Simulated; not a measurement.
# C2H7GaO2 at 15 levels of theory: results, times and hardware

C2H7GaO2 (SMILES C[O][GaH][O]C) has 12 atoms, and is taken here as neutral and with spin multiplicity 1. A run at the CCSD(T)/def2-TZVPP level (270 basis functions) needed 5.8 min, on 4 threads of an Arm Neoverse V2. Every run below took under ten minutes.

Neighbour distances: Ga–O 1.77 to 1.78 Å, C–O 1.40 to 1.41 Å, Ga–H 1.55 Å, C–H 1.10 Å. Single points, run with an electronic-structure code. Each one ran with 4 threads of an Arm Neoverse V2.

| Method | Basis | Energy (hartree) | Correlation energy (hartree) | HOMO–LUMO gap (eV) | Dipole (D) | Wall time | Notes |
| --- | --- | --- | --- | --- | --- | --- | --- |
| LDA | def2-TZVPP (270 functions) | −2150.97913 | – | 4.70 | – | 1.4 s |  |
| revPBE-D4 | def2-TZVPP (270 functions) | −2155.65244 | – | 4.85 | – | 2.5 s |  |
| B97M-V | def2-TZVPP (270 functions) | −2155.43185 | – | 5.26 | – | 12 s |  |
| r²SCAN-D4 | def2-TZVPP (270 functions) | −2155.71365 | – | 5.39 | 1.25 | 6.0 s | also forces |
| HSE06-D4 | def2-TZVPP (270 functions) | −2155.32413 | – | 6.30 | – | 4.2 s |  |
| PBE0-D4 | def2-TZVPP (270 functions) | −2155.33681 | – | 7.08 | – | 3.8 s |  |
| r²SCAN0-D4 | def2-TZVPP (270 functions) | −2155.65569 | – | 7.48 | – | 6.5 s |  |
| PBE-QIDH | def2-TZVPP (270 functions) | −2154.96565 | – | – | – | 7.0 s | 13 frozen orbitals |
| MP2 | def2-QZVPP (527 functions) | −2154.32414 | −1.36348 | – | – | 30 s | 13 frozen orbitals |
| RPA@PBE | def2-TZVPP (270 functions) | −2154.50630 | −1.67959 | – | – | 8.5 s | 13 frozen orbitals |
| CCSD(T) | def2-TZVPP (270 functions) | −2154.03112 | −1.12264 | – | – | 5.8 min | 13 frozen orbitals |

With matching settings and hardware, PBE-QIDH/def2-TZVPP took about 5.0 times as long as LDA/def2-TZVPP, RPA@PBE/def2-TZVPP about 6.1 times and CCSD(T)/def2-TZVPP about 250 times. No ratio to LDA/def2-TZVPP is drawn for r²SCAN-D4/def2-TZVPP or MP2/def2-QZVPP, since the runs differ in settings.

Another geometry was used too. Neighbour distances: Ga–O 1.77 to 1.78 Å, C–O 1.40 Å, Ga–H 1.55 Å, C–H 1.10 to 1.11 Å. Single points, run with an electronic-structure code. Each one ran with one NVIDIA H100 GPU and 1 thread of an AMD EPYC 7R13 (Zen 3).

| Method | Basis | Energy (hartree) | Correlation energy (hartree) | Wall time | Notes |
| --- | --- | --- | --- | --- | --- |
| PBE | def2-TZVP (214 functions) | −2155.27638 | – | 4.1 s | unrestricted |
| r²SCAN | def2-TZVP (214 functions) | −2155.70807 | – | 4.8 s | unrestricted |
| PBE0 | def2-TZVP (214 functions) | −2155.32722 | – | 6.0 s | unrestricted |
| B2PLYP | def2-TZVP (214 functions) | −2155.25241 | – | 7.5 s | 18 frozen orbitals; unrestricted |
| CCSD(T) | def2-TZVPP (270 functions) | −2153.88515 | −0.97718 | 9.0 s | 18 frozen orbitals |

No ratio to PBE/def2-TZVP is drawn for the higher levels, because of different settings or searches for a lower state.

The CCSD(T)/def2-TZVPP (CPU) run was launched with `dft run in.yaml --threads 4 --pin off --events-out ev --progress --plain --max-ram 10444MiB`.

Each time is the wall time of a single run on a shared host, where other jobs can slow it. Other jobs may have used the GPU too. The times of the program are those of a development build of December 2026. Unless noted, its times include a search for a lower state from other starts. Results belong to these settings; their convergence is not shown here.
